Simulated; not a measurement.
Timings for LiGeN3H: r²SCAN and PBE0

LiGeN3H has 6 atoms, and is taken here with a charge of −1 and with spin multiplicity 3, which need not be its ground state. A run at the PBE0/def2-TZVPD level (191 basis functions) finished in 1.8 min, on 2 threads of an Arm Neoverse V1. Every run below took under five minutes.

Neighbour distances include: Ge–N 1.80 Å, Li–Ge 2.54 Å, N–N 1.12 Å, Li–N 1.82 to 2.00 Å. Single point, run with an electronic-structure code. Settings: def2-TZVPD (191 functions); unrestricted. PBE0 took 1.8 min on 2 threads of an Arm Neoverse V1. Result: energy −2249.01076 hartree.

Another geometry was used too. Neighbour distances include: Ge–N 1.80 Å, Li–Ge 2.56 Å, N–N 1.13 Å, Li–N 1.84 to 1.98 Å. Single point, run with an electronic-structure code. Settings: def2-SVPD (118 functions); unrestricted; no search from other starts. r²SCAN-D4 took 6.9 s on 2 threads of an Arm Neoverse V1. Result: energy −2248.93950 hartree.

The PBE0/def2-TZVPD run was launched with:
    dft run input.yaml --threads 2 --pin off --max-ram 4350MiB --events-out events.jsonl --progress --plain --runs-dir runs

Each time is the wall time of a single run on a shared host, where other jobs can slow it. The program was a development build of December 2026, and later builds may differ in speed. Unless noted, its times include a search for a lower state from other starts. The results hold for the settings shown, and need not be converged.
